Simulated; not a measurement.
# The cost of calculations on C2H9ClOSi3

C2H9ClOSi3 (SMILES [SiH3]O[SiH2]C=C[SiH2]Cl) has 16 atoms, and is taken here as neutral and with spin multiplicity 1. A run at the CCSD(T)/def2-SVP level (159 basis functions) finished in 36 s, on 4 threads of an Arm Neoverse V1. Every run below took under a minute.

Neighbour distances include: Si–Cl 2.09 Å, Si–O 1.67 Å, Si–C 1.86 to 1.88 Å, C–C 1.35 Å. Single points, computed with an electronic-structure code. Each one ran with 4 threads of an Arm Neoverse V1.

| Method | Basis | Energy (hartree) | Correlation energy (hartree) | Wall time | Notes |
| --- | --- | --- | --- | --- | --- |
| MP2 | def2-TZVPP (387 functions) | −1483.48873 | −1.11252 | 16 s | 23 frozen orbitals |
| CCSD(T) | def2-SVP (159 functions) | −1482.70334 | −0.98348 | 36 s | 23 frozen orbitals |

No cost ratio is given, since the runs differ in settings.

Another geometry was used too. Neighbour distances include: Si–Cl 2.03 Å, Si–O 1.62 Å, Si–C 1.88 Å, C–C 1.33 Å. Single point, run with an electronic-structure code. Settings: def2-SVP (159 functions); no search from other starts. r²SCAN-D4 took 2.9 s on 4 threads of an Arm Neoverse V1. Result: energy −1484.89300 hartree.

The CCSD(T)/def2-SVP run was launched with `dft run input.yaml --threads 4 --pin off --max-ram 7830MiB --events-out events.jsonl --progress --plain --runs-dir runs`.

Times are wall-clock times, each measured once on a host shared with other jobs, which makes it rough. The times of the program are those of a development build of December 2026. Unless noted, its times include a search for a lower state from other starts. Results belong to these settings; their convergence is not shown here.
